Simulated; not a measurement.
# The cost of calculations on C4H11AlN2

C4H11AlN2 has 18 atoms, and is taken here as neutral and with spin multiplicity 3, which need not be its ground state. A run at the CAM-B3LYP/pcseg-2 level (368 basis functions) finished in 12 s, on one NVIDIA H100 GPU and 2 threads of an AMD EPYC 7R13 (Zen 3). Every run below took under five minutes.

Neighbour distances include: Al–N 1.93 Å, Al–C 2.34 Å, C–N 1.33 to 1.43 Å, C–C 1.49 Å. Single points, run with an electronic-structure code. Each one ran with one NVIDIA H100 GPU and 2 threads of an AMD EPYC 7R13 (Zen 3).
- BLYP-D3(BJ) (aug-cc-pVTZ, 579 functions; restricted open-shell): 68 s; energy −510.88607 hartree
- CAM-B3LYP (pcseg-2, 368 functions; unrestricted): 12 s; energy −510.85661 hartree

No cost ratio is given, since the runs differ in settings.

The CAM-B3LYP/pcseg-2 run was launched with `dft run in.yaml --threads 2 --pin off --events-out ev --progress --plain --max-ram 32768MiB --backend cuda --devices 0, --max-vram 18GiB`.

Each time is the wall time of a single run on a host shared with other jobs, which makes it rough. Other jobs may have used the GPU too. The times of the program are those of a development build of December 2026. Unless noted, its times include a search for a lower state from other starts. The results hold for the settings shown, and need not be converged.
